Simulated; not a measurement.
# The cost of calculations on B2N

B2N has 3 atoms, and is taken here with a charge of +1 and with spin multiplicity 3, which need not be its ground state. A run at the CCSDT(Q)/cc-pVTZ level (90 basis functions) needed 29 s, on one NVIDIA H100 GPU and 2 threads of an AMD EPYC 7R13 (Zen 3). Every run below took under a minute.

Neighbour distances: B–N 1.31 Å. Single points, computed with an electronic-structure code. Settings: cc-pVTZ (90 functions); unrestricted.

| Method | Energy (hartree) | Correlation energy (hartree) | Wall time | Hardware | Notes |
| --- | --- | --- | --- | --- | --- |
| PBE | −103.87178 | – | 1.4 s | 1 × NVIDIA H100 + 2 threads, AMD EPYC 7R13 (Zen 3) |  |
| r²SCAN | −103.96209 | – | 1.6 s | 1 × NVIDIA H100 + 2 threads, AMD EPYC 7R13 (Zen 3) | also forces |
| HF | −103.46951 | – | 0.76 s | 1 thread, AMD EPYC 7R13 (Zen 3) |  |
| B3LYP | −104.02399 | – | 2.4 s | 1 × NVIDIA H100 + 2 threads, AMD EPYC 7R13 (Zen 3) |  |
| CAM-B3LYP | −103.95596 | – | 1.6 s | 1 × NVIDIA H100 + 2 threads, AMD EPYC 7R13 (Zen 3) |  |
| ωB97M-V | −103.98091 | – | 4.9 s | 1 × NVIDIA H100 + 2 threads, AMD EPYC 7R13 (Zen 3) | also forces |
| B2PLYP | −103.93275 | – | 4.1 s | 1 × NVIDIA H100 + 2 threads, AMD EPYC 7R13 (Zen 3) | 3 frozen orbitals |
| RPA@PBE | −103.92893 | −0.48421 | 1.9 s | 1 × NVIDIA H100 + 2 threads, AMD EPYC 7R13 (Zen 3) | 3 frozen orbitals |
| CCSD(T) | −103.77237 | −0.30286 | 3.6 s | 1 × NVIDIA H100 + 2 threads, AMD EPYC 7R13 (Zen 3) | 3 frozen orbitals; also forces |
| CCSDT(Q) | −103.77416 | −0.30465 | 29 s | 1 × NVIDIA H100 + 2 threads, AMD EPYC 7R13 (Zen 3) | 3 frozen orbitals |

No ratio to PBE is drawn for the higher levels, because of different settings or searches for a lower state. CCSDT(Q) lies 1.79 millihartree below CCSD(T).

The CCSDT(Q) run was launched with `dft run in.yaml --threads 2 --pin off --events-out ev --progress --plain --max-ram 16896MiB --backend cuda --devices 0, --max-vram 18GiB`.

Times are wall-clock times, each measured once on a shared host, where other jobs can slow it. Other jobs may have used the GPU too. The times of the program are those of a development build of December 2026. Unless noted, its times include a search for a lower state from other starts. Results belong to these settings; their convergence is not shown here.
